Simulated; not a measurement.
# CH3BrSi2 at 2 levels of theory: results, times and hardware

CH3BrSi2 (SMILES C=[Si]=[SiH]Br) has 7 atoms, and is taken here as neutral and with spin multiplicity 1. A run at the r²SCAN-D4/def2-SVP level (97 basis functions) needed 5.4 s, on 1 thread of an AMD EPYC (Zen 3). Every run below took under ten seconds.

Neighbour distances include: Si–Br 2.44 Å, Si–Si 2.26 Å, Si–C 1.76 Å, Si–H 1.51 Å. Single points, run with an electronic-structure code. Hardware for each run: 1 thread of an AMD EPYC (Zen 3).
- r²SCAN-D4 (def2-SVP, 97 functions; no search from other starts): 5.4 s; energy −3192.35098 hartree, HOMO–LUMO gap 1.23 eV
- HF (STO-3G, 44 functions): 0.84 s; energy −3154.86651 hartree

No cost ratio is given, since the runs differ in settings.

The r²SCAN-D4/def2-SVP run was launched with `dft run input.yaml --threads 1 --pin off --max-ram 2610MiB --events-out events.jsonl --progress --plain --runs-dir runs`.

Each time is the wall time of a single run on a shared host, where other jobs can slow it. The program was a development build of December 2026, and later builds may differ in speed. Unless noted, its times include a search for a lower state from other starts. The results hold for the settings shown, and need not be converged.
